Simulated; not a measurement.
# What r²SCAN and CCSD(T) cost for C3H5NO2S

C3H5NO2S (SMILES N#CCCO[SH]=O) has 12 atoms, and is taken here as neutral and with spin multiplicity 1. A run at the CCSD(T)/def2-SVP level (127 basis functions) finished in 32 s, on 2 threads of an Arm Neoverse V1. Every run below took under a minute.

Neighbour distances include: S–O 1.48 to 1.68 Å, C–O 1.41 Å, C–N 1.16 Å, C–C 1.46 to 1.52 Å. Single points, run with an electronic-structure code. Each run used 2 threads of an Arm Neoverse V1.

| Method | Basis | Energy (hartree) | Correlation energy (hartree) | Wall time | Notes |
| --- | --- | --- | --- | --- | --- |
| MP2 | def2-TZVPP (298 functions) | −719.62643 | −1.33585 | 13 s | 11 frozen orbitals |
| CCSD(T) | def2-SVP (127 functions) | −718.88453 | −1.14740 | 32 s | 11 frozen orbitals |

No ratio is drawn from the two times, since the runs differ in settings.

Another geometry was used too. Neighbour distances include: S–O 1.44 to 1.68 Å, C–O 1.41 Å, C–N 1.14 Å, C–C 1.44 to 1.53 Å. Single point, computed with an electronic-structure code. Settings: def2-SVP (127 functions); no search from other starts. r²SCAN-D4 took 2.3 s on 2 threads of an Arm Neoverse V1. Result: energy −720.04975 hartree.

The CCSD(T)/def2-SVP run was launched with `dft run input.yaml --threads 2 --pin off --max-ram 4350MiB --events-out events.jsonl --progress --plain --runs-dir runs`.

Times are wall-clock times, each measured once on a host shared with other jobs, which makes it rough. The program was a development build of December 2026, and later builds may differ in speed. Unless noted, its times include a search for a lower state from other starts. Results belong to these settings; their convergence is not shown here.
